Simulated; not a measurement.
# PNH2 at 12 levels of theory: results, times and hardware

PNH2 has 4 atoms, and is taken here as neutral and with spin multiplicity 5, which need not be its ground state. A run at the CCSDT(Q)/cc-pVDZ level (42 basis functions) finished in 9.5 s, on 1 thread of an Intel Xeon 6975P-C (Granite Rapids). Every run below took under ten seconds.

Neighbour distances: P–N 1.68 Å, N–H 1.01 Å. Single points, run with an electronic-structure code. Hardware for each run: 1 thread of an Intel Xeon 6975P-C (Granite Rapids).

| Method | Basis | Energy (hartree) | Correlation energy (hartree) | Dipole (D) | Wall time | Notes |
| --- | --- | --- | --- | --- | --- | --- |
| PBE | cc-pVDZ (42 functions) | −396.77198 | – | – | 1.1 s | unrestricted |
| r²SCAN | cc-pVDZ (42 functions) | −396.94642 | – | 1.67 | 2.0 s | unrestricted; also forces |
| HF | cc-pVDZ (42 functions) | −396.09881 | – | – | 0.30 s | unrestricted |
| B3LYP | cc-pVDZ (42 functions) | −397.01477 | – | – | 0.78 s | unrestricted |
| HSE06 | cc-pVDZ (42 functions) | −396.79836 | – | – | 0.90 s | unrestricted |
| r²SCANh | cc-pVDZ (42 functions) | −396.94308 | – | – | 1.1 s | unrestricted |
| B2PLYP | cc-pVDZ (42 functions) | −396.80618 | – | – | 0.63 s | 6 frozen orbitals; unrestricted |
| RPA@PBE | cc-pVDZ (42 functions) | −396.48473 | −0.39906 | – | 1.8 s | 6 frozen orbitals; unrestricted |
| SC-NEVPT2(6,8) | cc-pVDZ (42 functions) | −396.32417 | – | – | 6.0 s | frozen core; restricted open-shell |
| CCSD(T) | cc-pVDZ (42 functions) | −396.35939 | −0.26058 | – | 2.1 s | 6 frozen orbitals; unrestricted; also forces |
| CCSDT | STO-3G (16 functions) | −391.48465 | −0.05413 | – | 0.48 s | 6 frozen orbitals; restricted open-shell; no search from other starts; also forces |
| CCSDT(Q) | cc-pVDZ (42 functions) | −396.36063 | −0.26181 | – | 9.5 s | 6 frozen orbitals; unrestricted |

No ratio to PBE/cc-pVDZ is drawn for the higher levels, because of different settings or searches for a lower state. CCSDT(Q)/cc-pVDZ lies 1.24 millihartree below CCSD(T)/cc-pVDZ.

The CCSDT(Q)/cc-pVDZ run was launched with `dft run in.yaml --threads 1 --pin off --events-out ev --progress --plain --max-ram 2393MiB`.

Times are wall-clock times, each measured once on a shared host, where other jobs can slow it. The program was a development build of December 2026, and later builds may differ in speed. Unless noted, its times include a search for a lower state from other starts. The results hold for the settings shown, and need not be converged.
